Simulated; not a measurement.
# W5 at 8 levels of theory: results, times and hardware

W5 has 5 atoms, and is taken here with a charge of −1 and with spin multiplicity 2. A run at the RPA@PBE/def2-TZVPD level (215 basis functions) took 43 s, on 4 threads of an Arm Neoverse V1, building on an earlier run. Every run below took under five minutes.

Neighbour distances: W–W 2.31 to 3.67 Å. Single points, run with an electronic-structure code. Settings: def2-TZVPD (215 functions); unrestricted; no search from other starts; core potential; started from an earlier run. Each one ran with 4 threads of an Arm Neoverse V1.

| Method | Energy (hartree) | Correlation energy (hartree) | Wall time | Notes |
| --- | --- | --- | --- | --- |
| BLYP-D4 | −335.38701 | – | 40 s |  |
| PBE-D4 | −335.68050 | – | 43 s | also forces |
| r²SCAN-D4 | −335.57608 | – | 99 s |  |
| B3LYP-D4 | −335.48383 | – | 52 s |  |
| HSE06-D4 | −335.32971 | – | 49 s |  |
| PBE0-D4 | −335.32513 | – | 49 s |  |
| MP2 | −333.65998 | −2.01705 | 46 s | no frozen orbitals |
| RPA@PBE | −334.26776 | −2.87969 | 43 s | no frozen orbitals |

No ratio to PBE-D4 is drawn for the higher levels, since the runs differ in settings. The highest filled level lies above zero in at least one run, where the extra charge is then held only by the finite basis. ⟨S²⟩ of the unrestricted determinant reaches 6.99, against 0.75 for a pure spin state.

The RPA@PBE run was launched with `dft run in.yaml --threads 4 --pin off --events-out ev --progress --plain --max-ram 4787MiB`.

Times are wall-clock times, each measured once on a host shared with other jobs, which makes it rough. The times of the program are those of a development build of December 2026. The results hold for the settings shown, and need not be converged.
